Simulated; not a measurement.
How long does B3LYP take for BSiH5F?

BSiH5F has 8 atoms, and is taken here as neutral and with spin multiplicity 2. A geometry optimisation at the B3LYP-D4/6-31G* level (59 basis functions) finished in 11 s, on 2 threads of an Arm Neoverse V1. Every run below took under a minute.

Neighbour distances at the start: B–F 1.32 Å, Si–H 1.49 Å, B–H 1.19 Å. No bond of normal length joins BH2F and SiH3, which come within 2.80 Å. Geometry optimisation, run with an electronic-structure code. Settings: 6-31G* (59 functions); unrestricted. B3LYP-D4 took 11 s on 2 threads of an Arm Neoverse V1. Result: energy −417.16417 hartree, dipole 0.79 D.

Neighbour distances at the start: B–F 1.33 Å, Si–H 1.49 Å, B–H 1.20 Å. No bond of normal length joins BH2F and SiH3, which come within 2.73 Å. Geometry optimisation, run with an electronic-structure code. Settings: 6-31G* (59 functions); unrestricted. r²SCAN-D4 took 17 s on 2 threads of an Arm Neoverse V2. Result: energy −417.03547 hartree, dipole 0.75 D.

The B3LYP-D4 run was launched with:
    dft run input.yaml --threads 2 --pin off --max-ram 3072MiB --backend cpu --events-out ev --progress --plain --runs-dir out

Each time is the wall time of a single run on a host shared with other jobs, which makes it rough. The program was a development build of December 2026, and later builds may differ in speed. Unless noted, its times include a search for a lower state from other starts. The results hold for the settings shown, and need not be converged.
